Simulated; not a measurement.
# The cost of calculations on C4H8BrNSi

C4H8BrNSi (SMILES Br[SiH2]N1C=CCC1) has 15 atoms, and is taken here as neutral and with spin multiplicity 1. A run at the CCSD(T)/def2-SVP level (160 basis functions) took 57 s, on 4 threads of an Arm Neoverse V1. Every run below took under a minute.

Neighbour distances include: Si–Br 2.27 Å, Si–N 1.74 Å, C–N 1.41 to 1.49 Å, C–C 1.35 to 1.55 Å. Single points, computed with an electronic-structure code. Each run used 4 threads of an Arm Neoverse V1.

| Method | Basis | Energy (hartree) | Correlation energy (hartree) | Wall time | Notes |
| --- | --- | --- | --- | --- | --- |
| MP2 | def2-TZVPP (357 functions) | −3073.32104 | −1.25689 | 14 s | 19 frozen orbitals |
| CCSD(T) | def2-SVP (160 functions) | −3072.53924 | −1.12687 | 57 s | 19 frozen orbitals |

No cost ratio is given, since the runs differ in settings.

Another geometry was used too. Neighbour distances include: Si–Br 2.22 Å, Si–N 1.71 Å, C–N 1.39 to 1.46 Å, C–C 1.33 to 1.54 Å. Single point, run with an electronic-structure code. Settings: def2-SVP (160 functions); no search from other starts. r²SCAN-D4 took 2.5 s on 4 threads of an Arm Neoverse V1. Result: energy −3074.96336 hartree.

The CCSD(T)/def2-SVP run was launched with `dft run input.yaml --threads 4 --pin off --max-ram 7830MiB --events-out events.jsonl --progress --plain --runs-dir runs`.

Each time is the wall time of a single run on a shared host, where other jobs can slow it. The times of the program are those of a development build of December 2026. Unless noted, its times include a search for a lower state from other starts. Results belong to these settings; their convergence is not shown here.
